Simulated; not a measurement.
# What PBE and PBE0 cost for Li10F10

Li10F10 has 20 atoms, and is taken here with a charge of +1 and with spin multiplicity 2. A run at the PBE0-D4/def2-SVP level (230 basis functions) needed 21 s, on 4 threads of an Arm Neoverse V2. Every run below took under a minute.

Neighbour distances: Li–F 1.81 to 2.00 Å, Li–Li 2.41 to 2.72 Å. Single points, computed with an electronic-structure code. Settings: def2-SVP (230 functions); unrestricted; no search from other starts. Each one ran with 4 threads of an Arm Neoverse V2.

| Method | Energy (hartree) | Wall time | Notes |
| --- | --- | --- | --- |
| BLYP-D4 | −1073.83899 | 17 s | started from an earlier run |
| PBE-D4 | −1072.73065 | 19 s | started from an earlier run |
| PBE0-D4 | −1072.72714 | 21 s |  |

No ratio to PBE-D4 is drawn for PBE0-D4, since the runs differ in settings.

The PBE0-D4 run was launched with `dft run in.yaml --threads 4 --pin off --events-out ev --progress --plain --max-ram 6963MiB`.

Each time is the wall time of a single run on a shared host, where other jobs can slow it. The times of the program are those of a development build of December 2026. Results belong to these settings; their convergence is not shown here.
